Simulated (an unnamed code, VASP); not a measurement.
What PBE and HSE06 cost for CaSi23HO48

The system is a supercell of composition CaSi23HO48 with a charge of −1 per cell. A run at the HSE06 level (73 atoms, 1×1×1 k mesh) needed 1.8 min in the unnamed code, on 8 threads of an Arm Neoverse N1, building on an earlier run.

Cell: 73 atoms, edges of 10.042, 10.042 and 11.019 Å, angles of 90°, 90° and 120°, 13.18 Å³ per atom. Single points with forces, computed with the unnamed code. Settings: a 1×1×1 k mesh; no spin polarisation. Each one ran with 8 threads of an Arm Neoverse N1.

Method  Basis                         Gap (eV)  Largest force (eV/Å)  Wall time  Notes
PBE     PAW (an earlier set), 420 eV  4.43      0.032                 6.3 s      started from an earlier run
r²SCAN  PAW (an earlier set), 500 eV  5.01      0.561                 19 s
HSE06   PAW (an earlier set), 420 eV  6.15      0.704                 1.8 min    started from an earlier run; also populations and analysis of states

No ratio to PBE is drawn for r²SCAN or HSE06, since the runs differ in settings. From PBE to HSE06 the gap goes from 4.43 to 6.15 eV.

The cell is the same as above. Single point with forces and stress, run with VASP 6.6.1. Settings: plane waves to 520 eV with PAW (Ca_sv, H, O, Si); a 1×1×1 k mesh; no spin polarisation; HSE06 (PRECFOCK = Fast). Result: largest force 0.656 eV/Å.

The forces show that the atoms are well away from equilibrium.

The HSE06 (unnamed code) run was launched with:
    dft run input.yaml --threads 8 --pin off --max-ram 19783MiB --backend cpu --events-out ev --progress --plain --runs-dir out

Each time is the wall time of a single run on a host shared with other jobs, which makes it rough. The times of the unnamed code are those of a development build of December 2026. Gaps lie between the cell's highest filled and lowest empty level on the k mesh. The 1×1×1 mesh is coarse, and a denser one would cost more. The results hold for the settings shown, and need not be converged.
